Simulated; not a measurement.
# What r²SCAN and CCSD(T) cost for GeNH3S

GeNH3S (SMILES N[S][GeH]) has 6 atoms, and is taken here as neutral and with spin multiplicity 1. A run at the CCSD(T)/def2-TZVP level (134 basis functions) needed 8.1 s, on 2 threads of an Intel Xeon Gold 6455B (Sapphire Rapids). Every run below took under ten seconds.

Neighbour distances: Ge–S 2.23 Å, N–S 1.74 Å, Ge–H 1.61 Å, N–H 1.02 Å. Single points, run with an electronic-structure code. Each one ran with 2 threads of an Intel Xeon Gold 6455B (Sapphire Rapids).
- r²SCAN-D4 (def2-SVP, 79 functions; no search from other starts): 0.60 s; energy −2531.23217 hartree, HOMO–LUMO gap 2.43 eV
- HF (STO-3G, 35 functions): 0.12 s; energy −2500.35619 hartree

No cost ratio is given, since the runs differ in settings.

Another geometry was used too. Neighbour distances: Ge–S 2.21 Å, N–S 1.74 Å, Ge–H 1.59 Å, N–H 1.02 Å. Single point, computed with an electronic-structure code. Settings: def2-TZVP (134 functions). CCSD(T) (15 frozen orbitals) took 8.1 s on 2 threads of an Intel Xeon Gold 6455B (Sapphire Rapids). Result: energy −2529.77251 hartree, correlation energy −0.66882 hartree.

The CCSD(T)/def2-TZVP run was launched with `dft run input.yaml --threads 2 --pin off --max-ram 5220MiB --events-out events.jsonl --progress --plain --runs-dir runs`.

Each time is the wall time of a single run on a host shared with other jobs, which makes it rough. The times of the program are those of a development build of December 2026. Unless noted, its times include a search for a lower state from other starts. The results hold for the settings shown, and need not be converged.
